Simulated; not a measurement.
# C5H4F3NS: results and run times by method

C5H4F3NS (SMILES Cc1cnc(C(F)(F)F)s1) has 14 atoms, and is taken here as neutral and with spin multiplicity 1. A run at the CCSD(T)/def2-SVP level (164 basis functions) needed 3.3 min, on 2 threads of an Intel Xeon at 2.7 GHz. Every run below took under five minutes.

Neighbour distances include: C–S 1.74 to 1.75 Å, C–F 1.33 to 1.35 Å, C–N 1.30 to 1.36 Å, C–C 1.38 to 1.50 Å. Single points, computed with an electronic-structure code. Hardware for each run: 2 threads of an Intel Xeon at 2.7 GHz.
- MP2 (def2-TZVPP, 377 functions; 14 frozen orbitals): 45 s; energy −944.10554 hartree, correlation energy −1.91226 hartree
- CCSD(T) (def2-SVP, 164 functions; 14 frozen orbitals): 3.3 min; energy −942.99780 hartree, correlation energy −1.59501 hartree

No ratio is drawn from the two times, since the runs differ in settings.

Another geometry was used too. Neighbour distances include: C–S 1.73 to 1.74 Å, C–F 1.33 to 1.35 Å, C–N 1.29 to 1.35 Å, C–C 1.37 to 1.49 Å. Single point, computed with an electronic-structure code. Settings: def2-SVP (164 functions); no search from other starts. r²SCAN-D4 took 5.4 s on 2 threads of an Intel Xeon at 2.7 GHz. Result: energy −944.59456 hartree, HOMO–LUMO gap 4.50 eV.

The CCSD(T)/def2-SVP run was launched with `dft run input.yaml --threads 2 --pin off --max-ram 5220MiB --events-out events.jsonl --progress --plain --runs-dir runs`.

Each time is the wall time of a single run on a host shared with other jobs, which makes it rough. The program was a development build of December 2026, and later builds may differ in speed. Unless noted, its times include a search for a lower state from other starts. The results hold for the settings shown, and need not be converged.
